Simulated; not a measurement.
# InSi2H7O: results and run times by method

InSi2H7O has 11 atoms, and is taken here as neutral and with spin multiplicity 1. A run at the r²SCAN-D4/def2-SVP level (111 basis functions) needed 1.1 s, on 2 threads of an Intel Xeon 6975P-C (Granite Rapids).

Neighbour distances: In–O 2.04 Å, Si–O 1.60 Å, Si–H 1.46 to 1.48 Å. No bond of normal length joins InSiH3O and SiH4, which come within 3.43 Å. Single points, computed with an electronic-structure code. Each run used 2 threads of an Intel Xeon 6975P-C (Granite Rapids).
- r²SCAN-D4 (def2-SVP, 111 functions; no search from other starts; core potential): 1.1 s; energy −848.32849 hartree, HOMO–LUMO gap 4.55 eV
- HF (STO-3G, 57 functions): 0.36 s; energy −6331.97084 hartree

No cost ratio is given, since the runs differ in settings.

The r²SCAN-D4/def2-SVP run was launched with `dft run input.yaml --threads 2 --pin off --max-ram 4350MiB --events-out events.jsonl --progress --plain --runs-dir runs`.

Each time is the wall time of a single run on a shared host, where other jobs can slow it. The program was a development build of December 2026, and later builds may differ in speed. Unless noted, its times include a search for a lower state from other starts. Results belong to these settings; their convergence is not shown here.
